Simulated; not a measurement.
# How long does B3LYP take for C4H7N?

C4H7N (SMILES C=CNC=C) has 12 atoms, and is taken here as neutral and with spin multiplicity 1. A run at the B3LYP/6-31G* level (89 basis functions) needed 7.5 s, on 1 thread of an Arm Neoverse V2. Every run below took under ten seconds.

Neighbour distances: C–N 1.37 Å, C–C 1.33 Å, N–H 1.01 Å, C–H 1.08 to 1.09 Å. Single points, computed with an electronic-structure code. Each run used 1 thread of an Arm Neoverse V2.

| Method | Basis | Energy (hartree) | HOMO–LUMO gap (eV) | Wall time |
| --- | --- | --- | --- | --- |
| HF | 3-21G (59 functions) | −208.78036 | 12.59 | 0.76 s |
| B3LYP | 6-31G* (89 functions) | −211.34166 | 5.75 | 7.5 s |

No cost ratio is given, since the runs differ in settings.

The B3LYP/6-31G* run was launched with `dft run job.yaml --threads 1 --pin off --max-ram 2610MiB --events-out events.jsonl --progress --plain --runs-dir runs`.

Each time is the wall time of a single run on a shared host, where other jobs can slow it. The times of the program are those of a development build of December 2026. Unless noted, its times include a search for a lower state from other starts. Results belong to these settings; their convergence is not shown here.
